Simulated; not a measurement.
Timings for CAlOSi: HF and r²SCAN

CAlOSi (SMILES O=[Si]=[C][Al]) has 4 atoms, and is taken here as neutral and with spin multiplicity 2. A run at the r²SCAN-D4/def2-SVP level (64 basis functions) finished in 4.5 s, on 1 thread of an Arm Neoverse V1.

Neighbour distances: Si–O 1.51 Å, Si–C 1.76 Å, Al–C 1.89 Å. Single points, run with an electronic-structure code. Settings: unrestricted. Each run used 1 thread of an Arm Neoverse V1.

Method     Basis                    Energy (hartree)  Wall time  Notes
r²SCAN-D4  def2-SVP (64 functions)  −644.75875        4.5 s      no search from other starts
HF         STO-3G (28 functions)    −635.61417        1.6 s

No cost ratio is given, since the runs differ in settings. ⟨S²⟩ of the unrestricted determinant reaches 1.80, against 0.75 for a pure spin state.

The r²SCAN-D4/def2-SVP run was launched with:
    dft run input.yaml --threads 1 --pin off --max-ram 2610MiB --events-out events.jsonl --progress --plain --runs-dir runs

Times are wall-clock times, each measured once on a host shared with other jobs, which makes it rough. The program was a development build of December 2026, and later builds may differ in speed. Unless noted, its times include a search for a lower state from other starts. Results belong to these settings; their convergence is not shown here.
